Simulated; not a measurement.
# What r²SCAN and CCSD(T) cost for SnPNH6F

SnPNH6F (SMILES [NH3+][SnH-][PH2+]F) has 10 atoms, and is taken here with a charge of +1 and with spin multiplicity 1. A run at the CCSD(T)/def2-SVP level (102 basis functions) needed 12 s, on 2 threads of an Intel Xeon Platinum 8375C (Ice Lake). Every run below took under a minute.

Neighbour distances include: Sn–P 2.78 Å, Sn–N 2.37 Å, P–F 1.61 Å, Sn–H 1.78 Å. Single points, computed with an electronic-structure code. Settings: core potential. Each run used 2 threads of an Intel Xeon Platinum 8375C (Ice Lake).
- MP2 (def2-TZVPP, 238 functions; 11 frozen orbitals): 7.5 s; energy −712.31947 hartree, correlation energy −0.94390 hartree
- CCSD(T) (def2-SVP, 102 functions; 11 frozen orbitals): 12 s; energy −711.69608 hartree, correlation energy −0.65169 hartree

No ratio is drawn from the two times, since the runs differ in settings.

Another geometry was used too. Neighbour distances include: Sn–P 2.77 Å, Sn–N 2.39 Å, P–F 1.61 Å, Sn–H 1.81 Å. Single point, computed with an electronic-structure code. Settings: def2-SVP (102 functions); no search from other starts; core potential. r²SCAN-D4 took 1.9 s on 2 threads of an Intel Xeon Platinum 8375C (Ice Lake). Result: energy −713.38518 hartree, HOMO–LUMO gap 3.46 eV.

The CCSD(T)/def2-SVP run was launched with `dft run input.yaml --threads 2 --pin off --max-ram 4350MiB --events-out events.jsonl --progress --plain --runs-dir runs`.

Each time is the wall time of a single run on a shared host, where other jobs can slow it. The times of the program are those of a development build of December 2026. Unless noted, its times include a search for a lower state from other starts. The results hold for the settings shown, and need not be converged.
